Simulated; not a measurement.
# The cost of calculations on C7H9N

C7H9N (SMILES Cc1cccc(N)c1) has 17 atoms, and is taken here as neutral and with spin multiplicity 3, which need not be its ground state. A run at the PBE0/def2-SVPD level (232 basis functions) took 28 s, on 4 threads of an Arm Neoverse V1. Every run below took under a minute.

Neighbour distances: C–N 1.39 Å, C–C 1.40 to 1.51 Å, N–H 1.02 Å, C–H 1.10 to 1.11 Å. Single point, computed with an electronic-structure code. Settings: def2-SVPD (232 functions); unrestricted. PBE0 took 28 s on 4 threads of an Arm Neoverse V1. Result: energy −326.17917 hartree.

Another geometry was used too. Neighbour distances: C–N 1.38 Å, C–C 1.38 to 1.50 Å, N–H 1.01 Å, C–H 1.08 to 1.09 Å. Single point, computed with an electronic-structure code. Settings: def2-SVP (157 functions); unrestricted; no search from other starts. r²SCAN-D4 took 6.3 s on 4 threads of an Arm Neoverse V1. Result: energy −326.35163 hartree.

The PBE0/def2-SVPD run was launched with `dft run input.yaml --threads 4 --pin off --max-ram 8700MiB --events-out events.jsonl --progress --plain --runs-dir runs`.

Each time is the wall time of a single run on a host shared with other jobs, which makes it rough. The times of the program are those of a development build of December 2026. Unless noted, its times include a search for a lower state from other starts. The results hold for the settings shown, and need not be converged.
